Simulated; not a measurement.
# C2H6OSeSi at 8 levels of theory: results, times and hardware

C2H6OSeSi (SMILES C[SiH2][Se]C=O) has 11 atoms, and is taken here as neutral and with spin multiplicity 1. A run at the CCSD(T)/def2-TZVPP level (267 basis functions) finished in 5.9 min, on 4 threads of an Arm Neoverse V1. Every run below took under ten minutes.

Neighbour distances include: Si–Se 2.29 Å, C–Se 1.94 Å, Si–C 1.86 Å, C–O 1.19 Å. Single points, run with an electronic-structure code. Each run used 4 threads of an Arm Neoverse V1.

| Method | Basis | Energy (hartree) | Correlation energy (hartree) | HOMO–LUMO gap (eV) | Dipole (D) | Wall time | Notes |
| --- | --- | --- | --- | --- | --- | --- | --- |
| PBE-D4 | def2-TZVPP (267 functions) | −2845.50549 | – | 4.16 | 3.40 | 3.2 s | also forces |
| r²SCAN-D4 | def2-TZVPP (267 functions) | −2846.07256 | – | 4.61 | 3.56 | 6.5 s | also forces |
| B3LYP-D4 | def2-TZVPP (267 functions) | −2846.26725 | – | 5.84 | 3.62 | 7.0 s | also forces |
| PBE0-D4 | def2-TZVPP (267 functions) | −2845.61424 | – | 6.30 | – | 4.2 s |  |
| ωB97X-V | def2-TZVPP (267 functions) | −2845.87208 | – | 10.82 | – | 11 s |  |
| B2PLYP | def2-TZVPP (267 functions) | −2845.56829 | – | – | – | 7.5 s | 17 frozen orbitals |
| MP2 | def2-QZVPP (510 functions) | −2844.34252 | −1.31639 | – | – | 35 s | 17 frozen orbitals |
| CCSD(T) | def2-TZVPP (267 functions) | −2844.00457 | −1.04181 | – | – | 5.9 min | 17 frozen orbitals |

On like hardware and at like settings, r²SCAN-D4/def2-TZVPP took about 2.0 times as long as PBE-D4/def2-TZVPP, and B3LYP-D4/def2-TZVPP about 2.2 times. No ratio to PBE-D4/def2-TZVPP is drawn for the other higher levels, since the runs differ in settings.

The CCSD(T)/def2-TZVPP run was launched with `dft run in.yaml --threads 4 --pin off --events-out ev --progress --plain --max-ram 10444MiB`.

Times are wall-clock times, each measured once on a shared host, where other jobs can slow it. The times of the program are those of a development build of December 2026. Unless noted, its times include a search for a lower state from other starts. The results hold for the settings shown, and need not be converged.
